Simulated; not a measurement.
# K2SnN6H12: results and run times by method

The system is a periodic cell of composition K2SnN6H12. A run at the r²SCAN level (21 atoms, 5×5×5 k mesh) finished in 65 s, on 1 thread of an Arm Neoverse V1. Every run below took under five minutes.

Cell: 21 atoms, space group R-3, edges of 7.696 Å, angles of 50.3°, 11.83 Å³ per atom. Single points with forces, stress, populations and field gradients, run with an electronic-structure code. Settings: a 5×5×5 k mesh; no spin polarisation. Each one ran with 1 thread of an Arm Neoverse V1.
- PBE (plane waves to 420 eV with PAW): 30 s; gap 2.41 eV, pressure −0.2 GPa, largest force 0.154 eV/Å
- r²SCAN (plane waves to 500 eV with PAW): 65 s; gap 2.81 eV, pressure −2.5 GPa, largest force 0.446 eV/Å

No ratio is drawn from the two times, since the runs differ in settings.

The r²SCAN run was launched with `dft run input.yaml --threads 1 --pin off --max-ram 2560MiB --backend cpu --events-out ev --progress --plain --runs-dir out`.

Times are wall-clock times, each measured once on a shared host, where other jobs can slow it. The program was a development build of December 2026, and later builds may differ in speed. Gaps are read on the k mesh, which can miss the band edges. The results hold for the settings shown, and need not be converged.
